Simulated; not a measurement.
# How long does HSE06 take for NbSi10N16?

The system is a supercell of composition NbSi10N16 with a charge of −1 per cell. A run at the HSE06 level (27 atoms, 1×1×1 shifted k mesh) took 7.2 s, on 8 threads of an Intel Xeon 6975P-C (Granite Rapids), building on an earlier run. Every run below took under ten seconds.

Cell: 27 atoms, edges of 7.663, 7.663 and 5.852 Å, angles of 90°, 90° and 120°, 11.02 Å³ per atom. Single points with forces, run with an electronic-structure code. Settings: a 1×1×1 shifted k mesh; no spin polarisation. Hardware for each run: 8 threads of an Intel Xeon 6975P-C (Granite Rapids).
- PBE (plane waves to 550 eV with PAW (an earlier set)): 1.4 s; gap 0.16 eV, largest force 0.009 eV/Å
- r²SCAN (plane waves to 500 eV with PAW (an earlier set)): 2.0 s; gap 0.19 eV, largest force 0.412 eV/Å
- HSE06 (plane waves to 420 eV with PAW (an earlier set); started from an earlier run; also populations and analysis of states): 7.2 s; gap 0.76 eV, largest force 0.542 eV/Å

No ratio to PBE is drawn for r²SCAN or HSE06, since the runs differ in settings. At one k point in this cell, the results of HSE06 may be off.

The HSE06 run was launched with `dft run input.yaml --threads 8 --pin off --max-ram 18841MiB --backend cpu --events-out ev --progress --plain --runs-dir out`.

Times are wall-clock times, each measured once on a shared host, where other jobs can slow it. The times of the program are those of a development build of December 2026. Gaps lie between the cell's highest filled and lowest empty level on the k mesh. The 1×1×1 mesh is coarse, and a denser one would cost more. Results belong to these settings; their convergence is not shown here.
